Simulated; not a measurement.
# What PBE and CCSD(T) cost for Si2H6SO

Si2H6SO (SMILES O[SiH2]S[SiH3]) has 10 atoms, and is taken here as neutral and with spin multiplicity 3, which need not be its ground state. A run at the CCSD(T)/cc-pVDZ level (98 basis functions) needed 1.7 min, on 1 thread of an Intel Xeon 6975P-C (Granite Rapids). Every run below took under five minutes.

Neighbour distances: Si–S 2.13 to 2.14 Å, Si–O 1.64 Å, Si–H 1.48 Å, O–H 0.96 Å. Single points, computed with an electronic-structure code. Settings: cc-pVDZ (98 functions); unrestricted. Each run used 1 thread of an Intel Xeon 6975P-C (Granite Rapids).

| Method | Energy (hartree) | Correlation energy (hartree) | Wall time | Notes |
| --- | --- | --- | --- | --- |
| PBE | −1055.30507 | – | 20 s |  |
| SVWN5 | −1051.60078 | – | 10 s |  |
| r²SCAN | −1055.74580 | – | 43 s |  |
| HF | −1053.60590 | – | 19 s |  |
| B3LYP | −1055.91743 | – | 29 s |  |
| PBE0 | −1055.39583 | – | 30 s |  |
| MP2 | −1054.12042 | −0.51451 | 32 s | 16 frozen orbitals |
| CCSD(T) | −1054.19722 | −0.59132 | 1.7 min | 16 frozen orbitals |

No ratio to PBE is drawn for the higher levels, because of different settings or searches for a lower state. MP2 gives 87 % of the correlation energy of CCSD(T).

The CCSD(T) run was launched with `dft run molecule.yaml --threads 1 --pin off --max-ram 2610MiB --events-out events.jsonl --progress --plain --runs-dir runs`.

Each time is the wall time of a single run on a shared host, where other jobs can slow it. The program was a development build of December 2026, and later builds may differ in speed. Unless noted, its times include a search for a lower state from other starts. The results hold for the settings shown, and need not be converged.
